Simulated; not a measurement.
The cost of calculations on InAlP2

The system is a crystal of composition InAlP2. A run at the HSE06 level (4 atoms, 4×4×4 k mesh) needed 40 s, on 4 threads of an Intel Xeon Platinum 8488C (Sapphire Rapids). Every run below took under five minutes.

Cell: 4 atoms, space group R3m, edges of 6.976 Å, angles of 33.5°, 23.03 Å³ per atom. Single points, run with an electronic-structure code. Settings: no spin polarisation. Each run used 4 threads of an Intel Xeon Platinum 8488C (Sapphire Rapids).

Method  Basis        k mesh  Gap (eV)  Pressure (GPa)  Largest force (eV/Å)  Wall time  Notes
PBE     PAW, 420 eV  6×6×6   1.39      –               –                     14 s       also optical spectra
r²SCAN  PAW, 500 eV  6×6×6   1.68      –               –                     30 s       also fields on a grid and optical spectra
HSE06   PAW, 420 eV  4×4×4   2.06      −0.1            0.013                 40 s       also forces, stress, bands on a path and fields on a grid

No ratio to PBE is drawn for r²SCAN or HSE06, since the runs differ in settings.

Starting cell: 4 atoms, space group R3m, edges of 7.165 Å, angles of 33.6°, 25.03 Å³ per atom. Relaxation of cell and atoms, run with an electronic-structure code. Further output: fields on a grid. Settings: plane waves to 500 eV with PAW; a 12×12×12 k mesh; no spin polarisation. r²SCAN took 4.4 min on 2 threads of an Arm Neoverse V2. Result: relaxed volume 23.04 Å³/atom, gap 1.69 eV.

The HSE06 run was launched with:
    dft run input.yaml --threads 4 --pin off --max-ram 3686MiB --backend cpu --events-out ev --progress --plain --runs-dir out

Times are wall-clock times, each measured once on a shared host, where other jobs can slow it. The program was a development build of December 2026, and later builds may differ in speed. Gaps are read on the k mesh, which can miss the band edges. Results belong to these settings; their convergence is not shown here.
